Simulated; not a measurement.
# Mg64HO64 at 3 levels of theory: results, times and hardware

The system is a supercell of composition Mg64HO64 with a charge of +1 per cell. A run at the HSE06 level (129 atoms, 1×1×1 k mesh) finished in 26 s, on one NVIDIA H100 GPU and 4 threads of an AMD EPYC 7R13 (Zen 3).

Cell: 129 atoms, edges of 12.033 Å, angles of 60°, 9.55 Å³ per atom. Single points with forces, run with an electronic-structure code. Settings: no spin polarisation. Each run used one NVIDIA H100 GPU and 4 threads of an AMD EPYC 7R13 (Zen 3).

| Method | Basis | k mesh | Gap (eV) | Largest force (eV/Å) | Wall time |
| --- | --- | --- | --- | --- | --- |
| PBE | PAW (an earlier set), 420 eV | 1×1×1 shifted | 4.68 | 0.020 | 3.5 s |
| r²SCAN | PAW (an earlier set), 500 eV | 1×1×1 | 5.26 | 0.495 | 5.3 s |
| HSE06 | PAW (an earlier set), 420 eV | 1×1×1 | 6.12 | 0.677 | 26 s |

No ratio to PBE is drawn for r²SCAN or HSE06, since the runs differ in settings.

Times are wall-clock times, each measured once on a shared host, where other jobs can slow it. Other jobs may have used the GPU too. The times of the program are those of a development build of December 2026. Gaps lie between the cell's highest filled and lowest empty level on the k mesh. Results belong to these settings; their convergence is not shown here.
